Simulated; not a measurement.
# What PBE and r²SCAN cost for ZrTa2N4

The system is a crystal of composition ZrTa2N4. A run at the r²SCAN level (7 atoms, 6×10×6 k mesh) took 27 s, on 1 thread of an AMD EPYC 9R45 (Zen 5). Every run below took under five minutes.

Cell: 7 atoms, space group Pm, edges of 5.332, 3.094 and 5.670 Å, angles of 90°, 110.4° and 90°, 12.53 Å³ per atom. Single points with forces and stress, computed with an electronic-structure code. Settings: a 6×10×6 k mesh; no spin polarisation. Hardware for each run: 1 thread of an AMD EPYC 9R45 (Zen 5).
- PBE (plane waves to 420 eV with PAW; also bands on a path, DOS, Bader charges, populations and fields on a grid): 2.1 min; no gap, pressure 0.0 GPa, largest force 0.002 eV/Å
- r²SCAN (plane waves to 500 eV with PAW): 27 s; no gap, pressure −3.4 GPa, largest force 0.282 eV/Å

No cost ratio is given, since the runs differ in settings.

The r²SCAN run was launched with `dft run input.yaml --threads 1 --pin off --max-ram 2560MiB --backend cpu --events-out ev --progress --plain --runs-dir out`.

Times are wall-clock times, each measured once on a shared host, where other jobs can slow it. The times of the program are those of a development build of December 2026. The results hold for the settings shown, and need not be converged.
